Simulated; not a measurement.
# What PBE and CCSD(T) cost for NaGeH3S

NaGeH3S has 6 atoms, and is taken here as neutral and with spin multiplicity 1. A run at the CCSD(T)/def2-TZVPP level (164 basis functions) needed 46 s, on 2 threads of an Arm Neoverse V1.

Neighbour distances: Ge–S 2.17 Å, Na–Ge 3.06 Å, Na–S 2.51 Å, Ge–H 1.55 to 1.59 Å. Single points, run with an electronic-structure code. Settings: def2-TZVPP (164 functions). Hardware for each run: 2 threads of an Arm Neoverse V1.

| Method | Energy (hartree) | Correlation energy (hartree) | HOMO–LUMO gap (eV) | Wall time | Notes |
| --- | --- | --- | --- | --- | --- |
| PBE-D4 | −2638.75343 | – | – | 2.1 s |  |
| r²SCAN-D4 | −2639.29589 | – | – | 5.5 s |  |
| B3LYP-D4 | −2639.44756 | – | – | 3.3 s |  |
| PBE0-D4 | −2638.85909 | – | 3.98 | 3.1 s |  |
| ωB97M-V | −2639.19691 | – | – | 12 s |  |
| CCSD(T) | −2637.23638 | −0.66688 | – | 46 s | 15 frozen orbitals |

With matching settings and hardware, r²SCAN-D4 took about 2.6 times as long as PBE-D4, ωB97M-V about 5.5 times and CCSD(T) about 22 times.

The CCSD(T) run was launched with `dft run in.yaml --threads 2 --pin off --events-out ev --progress --plain --max-ram 4352MiB`.

Times are wall-clock times, each measured once on a host shared with other jobs, which makes it rough. The program was a development build of December 2026, and later builds may differ in speed. Unless noted, its times include a search for a lower state from other starts. The results hold for the settings shown, and need not be converged.
